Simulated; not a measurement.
CH6F2O2Si2 at 8 levels of theory: results, times and hardware

CH6F2O2Si2 (SMILES O[SiH2]C[Si](O)(F)F) has 13 atoms, and is taken here as neutral and with spin multiplicity 1. A run at the CCSD(T)/def2-TZVPP level (323 basis functions) took 8.0 s, on one NVIDIA H100 GPU and 2 threads of an AMD EPYC 7R13 (Zen 3). Every run below took under ten seconds.

Neighbour distances include: Si–F 1.59 to 1.60 Å, Si–O 1.62 to 1.64 Å, Si–C 1.83 to 1.88 Å, Si–H 1.48 to 1.49 Å. Single points, run with an electronic-structure code. Hardware for each run: one NVIDIA H100 GPU and 2 threads of an AMD EPYC 7R13 (Zen 3).

Method     Basis                       Energy (hartree)  Correlation energy (hartree)  HOMO–LUMO gap (eV)  Dipole (D)  Wall time  Notes
PBE-D4     def2-TZVPP (323 functions)  −970.60247        –                             6.74                1.97        2.8 s      also forces
r²SCAN-D4  def2-TZVPP (323 functions)  −971.08151        –                             7.58                2.01        4.2 s      also forces
B3LYP-D4   def2-TZVPP (323 functions)  −971.36709        –                             8.55                2.00        3.5 s      also forces
PBE0-D4    def2-TZVPP (323 functions)  −970.66884        –                             9.14                –           2.5 s
ωB97X-V    def2-TZVPP (323 functions)  −971.08519        –                             13.51               –           5.0 s
B2PLYP     def2-TZVPP (323 functions)  −970.83330        –                             –                   –           3.9 s      15 frozen orbitals
MP2        def2-QZVPP (605 functions)  −969.85895        −1.50606                      –                   –           4.8 s      15 frozen orbitals
CCSD(T)    def2-TZVPP (323 functions)  −969.78237        −1.46723                      –                   –           8.0 s      15 frozen orbitals

No ratio to PBE-D4/def2-TZVPP is drawn for the higher levels, because of different settings or a GPU on a shared host.

The CCSD(T)/def2-TZVPP run was launched with:
    dft run in.yaml --threads 2 --pin off --events-out ev --progress --plain --max-ram 32768MiB --backend cuda --devices 0, --max-vram 18GiB

Times are wall-clock times, each measured once on a host shared with other jobs, which makes it rough. Other jobs may have used the GPU too. The program was a development build of December 2026, and later builds may differ in speed. Unless noted, its times include a search for a lower state from other starts. The results hold for the settings shown, and need not be converged.
